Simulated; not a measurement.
# Ga15As16P at 3 levels of theory: results, times and hardware

The system is a supercell of composition Ga15As16P. A run at the HSE06 level (32 atoms, 1×1×1 shifted k mesh) finished in 1.9 min, on 8 threads of an Arm Neoverse V2, building on an earlier run. Every run below took under five minutes.

Cell: 32 atoms, edges of 9.812 Å, angles of 109.5°, 22.72 Å³ per atom. Single points with forces, computed with an electronic-structure code. Settings: a 1×1×1 shifted k mesh; no spin polarisation. Each run used 8 threads of an Arm Neoverse V2.
- PBE (plane waves to 550 eV with PAW (an earlier set)): 11 s; gap 0.91 eV, largest force 0.008 eV/Å
- r²SCAN (plane waves to 500 eV with PAW (an earlier set)): 11 s; gap 1.03 eV, largest force 0.158 eV/Å
- HSE06 (plane waves to 420 eV with PAW (an earlier set); started from an earlier run; also populations and analysis of states): 1.9 min; largest force 0.067 eV/Å

No ratio to PBE is drawn for r²SCAN or HSE06, since the runs differ in settings. At one k point in this cell, the results of HSE06 may be off.

The HSE06 run was launched with `dft run input.yaml --threads 8 --pin off --max-ram 19783MiB --backend cpu --events-out ev --progress --plain --runs-dir out`.

Times are wall-clock times, each measured once on a host shared with other jobs, which makes it rough. The program was a development build of December 2026, and later builds may differ in speed. Gaps lie between the cell's highest filled and lowest empty level on the k mesh. The 1×1×1 mesh is coarse, and a denser one would cost more. The results hold for the settings shown, and need not be converged.
